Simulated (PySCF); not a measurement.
# C6H10O: results and run times by method

C6H10O (SMILES C=CC=CCOC) has 17 atoms, and is taken here as neutral and with spin multiplicity 1. An NMR calculation at the PBE0/pcSseg-1 level (169 basis functions) finished in 19 s in PySCF, on 1 thread of an Arm Neoverse V1. Every run below took under a minute.

Neighbour distances: C–O 1.40 to 1.41 Å, C–C 1.33 to 1.50 Å, C–H 1.08 to 1.10 Å. NMR calculations with field gradients, computed with PySCF 2.14.0 (with in-house routines). Settings: pcSseg-1 (169 functions); density fitting. Hardware for each run: 1 thread of an Arm Neoverse V1.
- PBE0: 19 s; mean C shielding 74.1 ppm, mean H shielding 26.84 ppm, HOMO–LUMO gap 5.74 eV
- mPW1PW91 (continuum solvent, acetone): 19 s; mean C shielding 73.1 ppm, mean H shielding 26.73 ppm, HOMO–LUMO gap 5.76 eV

No cost ratio is given, since the runs differ in settings.

Each time is the wall time of a single run on a shared host, where other jobs can slow it. Results belong to these settings; their convergence is not shown here.
